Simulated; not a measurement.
# The cost of calculations on SnSiH3O4Cl3

SnSiH3O4Cl3 has 12 atoms, and is taken here with a charge of +1 and with spin multiplicity 2. A run at the CCSD(T)/def2-TZVPP level (384 basis functions) needed 6.8 min, on one NVIDIA H100 GPU and 5 threads of an AMD EPYC 7R13 (Zen 3). Every run below took under ten minutes.

Neighbour distances: Sn–Cl 2.29 Å, Sn–O 1.93 Å, Si–O 1.62 to 1.63 Å, O–H 0.96 Å. Single points, computed with an electronic-structure code. Settings: unrestricted; core potential. Each run used one NVIDIA H100 GPU and 5 threads of an AMD EPYC 7R13 (Zen 3).

| Method | Basis | Energy (hartree) | Correlation energy (hartree) | Wall time | Notes |
| --- | --- | --- | --- | --- | --- |
| PBE-D4 | def2-TZVPP (384 functions) | −2186.28880 | – | 25 s |  |
| r²SCAN-D4 | def2-TZVPP (384 functions) | −2187.12993 | – | 51 s |  |
| B3LYP-D4 | def2-TZVPP (384 functions) | −2187.43267 | – | 21 s |  |
| PBE0-D4 | def2-TZVPP (384 functions) | −2186.39980 | – | 32 s |  |
| ωB97M-V | def2-TZVPP (384 functions) | −2187.05140 | – | 19 s |  |
| B2PLYP | def2-TZVPP (384 functions) | −2186.35396 | – | 27 s | 28 frozen orbitals |
| MP2 | def2-QZVPP (680 functions) | −2184.49690 | −2.25100 | 1.7 min | 28 frozen orbitals |
| CCSD(T) | def2-TZVPP (384 functions) | −2184.19752 | −2.01906 | 6.8 min | 28 frozen orbitals |

No ratio to PBE-D4/def2-TZVPP is drawn for the higher levels, because of different settings or searches for a lower state.

The CCSD(T)/def2-TZVPP run was launched with `dft run in.yaml --threads 5 --pin off --events-out ev --progress --plain --max-ram 66560MiB --backend cuda --devices 0, --max-vram 37GiB`.

Each time is the wall time of a single run on a host shared with other jobs, which makes it rough. Other jobs may have used the GPU too. The program was a development build of December 2026, and later builds may differ in speed. Unless noted, its times include a search for a lower state from other starts. The results hold for the settings shown, and need not be converged.
